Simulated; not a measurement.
# SnSi2H2Cl: results and run times by method

SnSi2H2Cl has 6 atoms, and is taken here with a charge of +1 and with spin multiplicity 1. A run at the CCSD(T)/def2-SVP level (90 basis functions) finished in 8.1 s, on 1 thread of an Arm Neoverse V2. Every run below took under a minute.

Neighbour distances include: Sn–Cl 2.78 Å, Sn–Si 2.62 to 3.06 Å, Si–Cl 2.14 Å, Si–Si 2.20 Å. Single points, run with an electronic-structure code. Settings: core potential. Each one ran with 1 thread of an Arm Neoverse V2.
- PBE0 (def2-TZVPD, 206 functions; also forces): 18 s; energy −1254.09349 hartree, HOMO–LUMO gap 3.71 eV
- MP2 (def2-TZVPP, 204 functions; 19 frozen orbitals): 12 s; energy −1252.38339 hartree, correlation energy −0.70898 hartree
- CCSD(T) (def2-SVP, 90 functions; 19 frozen orbitals): 8.1 s; energy −1251.76745 hartree, correlation energy −0.46260 hartree

No ratio to PBE0/def2-TZVPD is drawn for MP2/def2-TZVPP or CCSD(T)/def2-SVP, since the runs differ in settings.

The CCSD(T)/def2-SVP run was launched with `dft run input.yaml --threads 1 --pin off --max-ram 2610MiB --events-out events.jsonl --progress --plain --runs-dir runs`.

Each time is the wall time of a single run on a host shared with other jobs, which makes it rough. The program was a development build of December 2026, and later builds may differ in speed. Unless noted, its times include a search for a lower state from other starts. Results belong to these settings; their convergence is not shown here.
